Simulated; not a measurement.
# What PBEsol and r²SCAN cost for MgTe2

The system is a crystal of composition MgTe2. A relaxation of cell and atoms at the r²SCAN+rVV10 level (6 atoms, 4×4×6 k mesh) finished in 46 s, on 2 threads of an AMD EPYC 9B45 (Zen 5). Every run below took under a minute.

Starting cell: 6 atoms, space group Pnnm, edges of 5.737, 7.034 and 4.403 Å, angles of 90°, 29.61 Å³ per atom. Relaxation of cell and atoms, run with an electronic-structure code. Settings: plane waves to 500 eV with PAW; a 4×4×6 k mesh; no spin polarisation. r²SCAN+rVV10 took 46 s on 2 threads of an AMD EPYC 9B45 (Zen 5). Result: relaxed volume 30.02 Å³/atom, gap 1.05 eV.

Starting cell: 6 atoms, space group P1, edges of 5.673, 7.061 and 4.393 Å, angles of 89.9°, 90.1° and 88.7°, 29.32 Å³ per atom. Relaxation of cell and atoms, computed with an electronic-structure code. Further output: fields on a grid. Settings: plane waves to 420 eV with PAW; a 4×4×4 k mesh; no spin polarisation. PBEsol took 34 s on 2 threads of an AMD EPYC 9B45 (Zen 5). Result: relaxed volume 29.68 Å³/atom, gap 0.70 eV.

The r²SCAN+rVV10 run was launched with `dft run input.yaml --threads 2 --pin off --max-ram 2211MiB --backend cpu --events-out ev --progress --plain --runs-dir out`.

Each time is the wall time of a single run on a host shared with other jobs, which makes it rough. The program was a development build of December 2026, and later builds may differ in speed. Gaps are read on the k mesh, which can miss the band edges. The results hold for the settings shown, and need not be converged.
